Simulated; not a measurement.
# The cost of calculations on Sr3CdTe4

The system is a crystal of composition Sr3CdTe4. A run at the r²SCAN level (8 atoms, 6×6×6 k mesh) needed 91 s, on 2 threads of an Arm Neoverse N1. Every run below took under five minutes.

Cell: 8 atoms, space group I4/mmm, edges of 8.017 Å, angles of 131.2°, 131.2° and 71.4°, 35.63 Å³ per atom. Single points with forces, stress and bands on a path, run with an electronic-structure code. Settings: a 6×6×6 k mesh; no spin polarisation. Each one ran with 2 threads of an Arm Neoverse N1.

| Method | Basis | Gap (eV) | Pressure (GPa) | Largest force (eV/Å) | Wall time |
| --- | --- | --- | --- | --- | --- |
| PBE | PAW, 420 eV | 0.64 | 0.4 | 0.044 | 38 s |
| r²SCAN | PAW, 500 eV | 0.99 | 0.0 | 0.001 | 91 s |

No ratio is drawn from the two times, since the runs differ in settings.

The r²SCAN run was launched with `dft run input.yaml --threads 2 --pin off --max-ram 3686MiB --backend cpu --events-out ev --progress --plain --runs-dir out`.

Times are wall-clock times, each measured once on a shared host, where other jobs can slow it. The program was a development build of December 2026, and later builds may differ in speed. Gaps are read on the k mesh, which can miss the band edges. Results belong to these settings; their convergence is not shown here.
